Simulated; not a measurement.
# Timings for Ba8Hf8CO23: PBE, HSE06 and more

The system is a supercell of composition Ba8Hf8CO23 with a charge of −1 per cell. A run at the HSE06 level (40 atoms, 1×1×1 shifted k mesh) needed 22 s, on one NVIDIA GB200 GPU and 8 threads of an Arm Neoverse V2.

Cell: 40 atoms, edges of 8.315 Å, angles of 90°, 14.37 Å³ per atom. Single points with forces, populations and analysis of states, run with an electronic-structure code. Settings: a 1×1×1 shifted k mesh; spin-polarised; symmetry off.
- PBE (plane waves to 420 eV with PAW): 76 s on 2 threads of an AMD EPYC 7R13 (Zen 3); gap 0.50 eV, largest force 0.119 eV/Å, net moment 1.00 μB
- r²SCAN (plane waves to 500 eV with PAW): 4.4 s on one NVIDIA GB200 GPU and 8 threads of an Arm Neoverse V2; gap 1.00 eV, largest force 0.152 eV/Å, net moment 1.00 μB
- HSE06 (plane waves to 420 eV with PAW): 22 s on one NVIDIA GB200 GPU and 8 threads of an Arm Neoverse V2; gap 1.72 eV, largest force 0.128 eV/Å, net moment 1.00 μB

No ratio to PBE is drawn for r²SCAN or HSE06, since the runs differ in hardware or settings. The gap is 1.22 eV wider with HSE06 than with PBE.

The HSE06 run was launched with `dft run in.yaml --threads 8 --pin off --max-ram 118750MiB --runs-dir r --events-out ev --progress --plain --backend cuda --devices 0, --max-vram 170GiB`.

Each time is the wall time of a single run on a shared host, where other jobs can slow it. Other jobs may have used the GPU too. The times of the program are those of a development build of December 2026. With spin, its times can include a search for a lower state. Gaps lie between the cell's highest filled and lowest empty level on the k mesh. The 1×1×1 mesh is coarse, and a denser one would cost more. Results belong to these settings; their convergence is not shown here.
